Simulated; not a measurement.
The cost of calculations on C3H6F3N

C3H6F3N (SMILES CNCC(F)(F)F) has 13 atoms, and is taken here as neutral and with spin multiplicity 1. A run at the CCSD(T)/def2-TZVPP level (301 basis functions) needed 5.5 s, on one NVIDIA H100 GPU and 2 threads of an AMD EPYC 7R13 (Zen 3). Every run below took under ten seconds.

Neighbour distances include: C–F 1.33 to 1.34 Å, C–N 1.44 to 1.45 Å, C–C 1.51 Å, N–H 1.01 Å. Single points, computed with an electronic-structure code. Hardware for each run: one NVIDIA H100 GPU and 2 threads of an AMD EPYC 7R13 (Zen 3).

Method     Basis                       Energy (hartree)  Correlation energy (hartree)  HOMO–LUMO gap (eV)  Dipole (D)  Wall time  Notes
LDA        def2-TZVPP (301 functions)  −468.99015        –                             5.65                –           2.6 s
BLYP-D4    def2-TZVPP (301 functions)  −472.33389        –                             5.63                –           3.1 s
B97M-V     def2-TZVPP (301 functions)  −472.30351        –                             6.41                –           3.0 s
r²SCAN-D4  def2-TZVPP (301 functions)  −472.19952        –                             6.74                2.68        3.0 s      also forces
BHLYP-D4   def2-TZVPP (301 functions)  −472.21269        –                             10.08               –           3.0 s
HSE06-D4   def2-TZVPP (301 functions)  −471.91741        –                             7.26                –           2.8 s
PBE0-D4    def2-TZVPP (301 functions)  −471.93942        –                             8.04                –           1.8 s
PBE-QIDH   def2-TZVPP (301 functions)  −471.87346        –                             –                   –           3.9 s      7 frozen orbitals
MP2        def2-QZVPP (579 functions)  −471.66946        −1.57817                      –                   –           5.5 s      7 frozen orbitals
RPA@PBE    def2-TZVPP (301 functions)  −472.25028        −2.26186                      –                   –           3.1 s      7 frozen orbitals
CCSD(T)    def2-TZVPP (301 functions)  −471.61187        −1.54144                      –                   –           5.5 s      7 frozen orbitals

No ratio to LDA/def2-TZVPP is drawn for the higher levels, because of different settings or a GPU on a shared host.

The CCSD(T)/def2-TZVPP run was launched with:
    dft run in.yaml --threads 2 --pin off --events-out ev --progress --plain --max-ram 20480MiB --backend cuda --devices 0, --max-vram 18GiB

Times are wall-clock times, each measured once on a shared host, where other jobs can slow it. Other jobs may have used the GPU too. The program was a development build of December 2026, and later builds may differ in speed. Unless noted, its times include a search for a lower state from other starts. The results hold for the settings shown, and need not be converged.
